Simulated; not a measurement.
# How long does CCSD(T) take for GeSi3H10?

GeSi3H10 (SMILES [SiH3][SiH2][GeH2][SiH3]) has 14 atoms, and is taken here as neutral and with spin multiplicity 1. A run at the CCSD(T)/def2-TZVPP level (314 basis functions) took 16 min, on 4 threads of an Arm Neoverse V2.

Neighbour distances: Ge–Si 2.38 Å, Si–Si 2.34 Å, Ge–H 1.54 Å, Si–H 1.49 Å. Single points, run with an electronic-structure code. Each one ran with 4 threads of an Arm Neoverse V2.

| Method | Basis | Energy (hartree) | Correlation energy (hartree) | HOMO–LUMO gap (eV) | Dipole (D) | Wall time | Notes |
| --- | --- | --- | --- | --- | --- | --- | --- |
| LDA | def2-TZVPP (314 functions) | −2944.77741 | – | 5.61 | – | 2.0 s |  |
| revPBE-D4 | def2-TZVPP (314 functions) | −2951.20428 | – | 5.75 | – | 3.4 s |  |
| B97M-V | def2-TZVPP (314 functions) | −2950.90952 | – | 6.12 | – | 18 s |  |
| r²SCAN-D4 | def2-TZVPP (314 functions) | −2951.42521 | – | 6.20 | 0.07 | 8.0 s | also forces |
| HSE06-D4 | def2-TZVPP (314 functions) | −2950.86941 | – | 6.78 | – | 7.0 s |  |
| PBE0-D4 | def2-TZVPP (314 functions) | −2950.89081 | – | 7.53 | – | 6.0 s |  |
| r²SCANh-D4 | def2-TZVPP (314 functions) | −2951.41383 | – | 6.85 | – | 10 s |  |
| B2PLYP | def2-TZVPP (314 functions) | −2950.76739 | – | – | – | 11 s | 24 frozen orbitals |
| MP2 | def2-QZVPP (599 functions) | −2949.02542 | −0.94277 | – | – | 46 s | 24 frozen orbitals |
| RPA@PBE | def2-TZVPP (314 functions) | −2949.15832 | −1.22401 | – | – | 8.5 s | 24 frozen orbitals |
| CCSD(T) | def2-TZVPP (314 functions) | −2948.76783 | −0.75381 | – | – | 16 min | 24 frozen orbitals |

With matching settings and hardware, B2PLYP/def2-TZVPP took about 5.3 times as long as LDA/def2-TZVPP, RPA@PBE/def2-TZVPP about 4.3 times and CCSD(T)/def2-TZVPP about 480 times. No ratio to LDA/def2-TZVPP is drawn for r²SCAN-D4/def2-TZVPP or MP2/def2-QZVPP, since the runs differ in settings.

The CCSD(T)/def2-TZVPP run was launched with `dft run in.yaml --threads 4 --pin off --events-out ev --progress --plain --max-ram 11315MiB`.

Each time is the wall time of a single run on a host shared with other jobs, which makes it rough. The program was a development build of December 2026, and later builds may differ in speed. Unless noted, its times include a search for a lower state from other starts. Results belong to these settings; their convergence is not shown here.
